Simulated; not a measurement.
# How long does MP2 take for Si35H36?

Si35H36 has 71 atoms, and is taken here as neutral and with spin multiplicity 1. A run at the MP2/def2-SVP level (810 basis functions) finished in 12 s, on one NVIDIA H100 GPU and 11 threads of an AMD EPYC 7R13 (Zen 3), building on an earlier run.

Neighbour distances: Si–Si 2.35 Å, Si–H 1.50 Å. Single points, run with an electronic-structure code. Settings: no search from other starts. Each one ran with one NVIDIA H100 GPU and 11 threads of an AMD EPYC 7R13 (Zen 3).
- PBE-D4 (def2-TZVP, 1511 functions; density fitting; started from an earlier run): 14 s; energy −10149.84317 hartree, HOMO–LUMO gap 3.55 eV
- r²SCAN-D4 (def2-TZVP, 1511 functions; density fitting; started from an earlier run; also forces): 18 s; energy −10154.00362 hartree, HOMO–LUMO gap 3.87 eV
- HF (6-31G, 527 functions; density fitting): 6.5 s; energy −10132.32307 hartree, HOMO–LUMO gap 10.34 eV
- B3LYP-D4 (6-31G, 527 functions; density fitting): 5.5 s; energy −10154.06947 hartree, HOMO–LUMO gap 5.48 eV
- PBE0-D4 (def2-TZVP, 1511 functions; density fitting; started from an earlier run): 16 s; energy −10150.83061 hartree, HOMO–LUMO gap 5.13 eV
- MP2 (def2-SVP, 810 functions; 175 frozen orbitals; started from an earlier run): 12 s; energy −10134.20471 hartree, correlation energy −3.38150 hartree

No ratio to PBE-D4/def2-TZVP is drawn for the higher levels, because of different settings or a start from an earlier run.

The MP2/def2-SVP run was launched with `dft run in.yaml --threads 11 --pin off --events-out ev --progress --plain --max-ram 174080MiB --backend cuda --devices 0, --max-vram 75GiB`.

Times are wall-clock times, each measured once on a shared host, where other jobs can slow it. The times of the program are those of a development build of December 2026. Results belong to these settings; their convergence is not shown here.
